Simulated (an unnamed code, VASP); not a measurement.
# ZnO at 7 levels of theory: results, times and hardware

The system is a crystal of composition ZnO. A relaxation of cell and atoms at the B3LYP level (2 atoms, 5×5×5 k mesh) finished in 31 s in the unnamed code, on one NVIDIA H100 GPU and 2 threads of an AMD EPYC 7R13 (Zen 3).

Starting cell: 2 atoms, space group Pm-3m, edges of 2.688 Å, angles of 90°, 9.71 Å³ per atom. Relaxations of cell and atoms, computed with the unnamed code. Settings: no spin polarisation.

| Method | Basis | k mesh | Relaxed volume (Å³/atom) | Gap (eV) | Wall time | Hardware | Notes |
| --- | --- | --- | --- | --- | --- | --- | --- |
| PBE | PAW, 420 eV | 20×20×20 | 9.71 | none | 11 s | 1 thread, Intel Xeon Platinum 8488C (Sapphire Rapids) |  |
| r²SCAN | PAW, 500 eV | 8×8×8 | 9.26 | none | 4.3 s | 2 threads, Arm Neoverse V1 |  |
| HF | PAW, 420 eV | 5×5×5 | 9.35 | 9.54 | 55 s | 1 × NVIDIA H100 + 2 threads, AMD EPYC 7R13 (Zen 3) | also fields on a grid |
| B3LYP | PAW, 420 eV | 5×5×5 | 9.63 | 1.04 | 31 s | 1 × NVIDIA H100 + 2 threads, AMD EPYC 7R13 (Zen 3) |  |
| PBE0 | PAW, 420 eV | 5×5×5 | 9.26 | 1.68 | 42 s | 1 × NVIDIA H100 + 2 threads, AMD EPYC 7R13 (Zen 3) | also fields on a grid |
| PBEsol0 | PAW, 420 eV | 5×5×5 | 8.96 | 1.88 | 38 s | 1 × NVIDIA H100 + 2 threads, AMD EPYC 7R13 (Zen 3) | also fields on a grid |

No ratio to PBE is drawn for the higher levels, since the runs differ in hardware and settings.

The starting cell is the same as at the start above. Relaxations of cell and atoms, run with VASP 6.6.1. Settings: no spin polarisation.

| Method | Basis | k mesh | Relaxed volume (Å³/atom) | Gap (eV) | Hardware |
| --- | --- | --- | --- | --- | --- |
| PBEsol | PAW (O, Zn), 600 eV | 8×8×8 | 9.29 | none | 1 MPI rank, Intel Xeon Platinum 8488C (Sapphire Rapids) |
| r²SCAN | PAW (O, Zn), 600 eV | 8×8×8 | 9.31 | none | 1 MPI rank, Intel Xeon Platinum 8488C (Sapphire Rapids) |
| HF | PAW (O, Zn), 600 eV | 5×5×5 | 9.39 | 9.48 | 1 MPI rank, AMD EPYC 9R45 (Zen 5) |
| PBE0 | PAW (O, Zn), 800 eV | 5×5×5 | 9.31 | 1.66 | 8 MPI ranks, Intel Xeon Platinum 8375C (Ice Lake) |

Each step of the PBE0 (VASP) run was launched with `mpirun -np 8 vasp_std > vasp.out`.

Times are wall-clock times, each measured once on a shared host, where other jobs can slow it. Other jobs may have used the GPU too. The unnamed code was a development build of December 2026, and later builds may differ in speed. Gaps are read on the k mesh, which can miss the band edges. Results belong to these settings; their convergence is not shown here.
